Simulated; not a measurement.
# Li8Ba9F24 at 2 levels of theory: results, times and hardware

The system is a supercell of composition Li8Ba9F24. A run at the HSE06 level (41 atoms, 1×1×1 shifted k mesh) needed 89 s, on 7 threads of an Arm Neoverse V2. Every run below took under five minutes.

Cell: 41 atoms, edges of 7.917 Å, angles of 90°, 12.10 Å³ per atom. Single point with forces, populations and analysis of states, computed with an electronic-structure code. Settings: plane waves to 420 eV with PAW; a 1×1×1 shifted k mesh; no spin polarisation; symmetry off. HSE06 took 89 s on 7 threads of an Arm Neoverse V2. Result: gap 1.29 eV, largest force 0.148 eV/Å.

At one k point in this cell, the results of HSE06 may be off.

Starting cell: 41 atoms, edges of 7.917 Å, angles of 90°, 12.10 Å³ per atom. Its atoms' positions may differ from those above. Relaxation of the atoms, run with an electronic-structure code. Further output: populations. Settings: plane waves to 420 eV with PAW; a 1×1×1 shifted k mesh; no spin polarisation; symmetry off. PBEsol took 99 s on 7 threads of an Arm Neoverse V2. Result: gap 0.47 eV.

The HSE06 run was launched with `dft run in.yaml --threads 7 --pin off --max-ram 13300MiB --runs-dir r --events-out ev --progress --plain`.

Times are wall-clock times, each measured once on a shared host, where other jobs can slow it. The times of the program are those of a development build of December 2026. Gaps lie between the cell's highest filled and lowest empty level on the k mesh. The 1×1×1 mesh is coarse, and a denser one would cost more. Results belong to these settings; their convergence is not shown here.
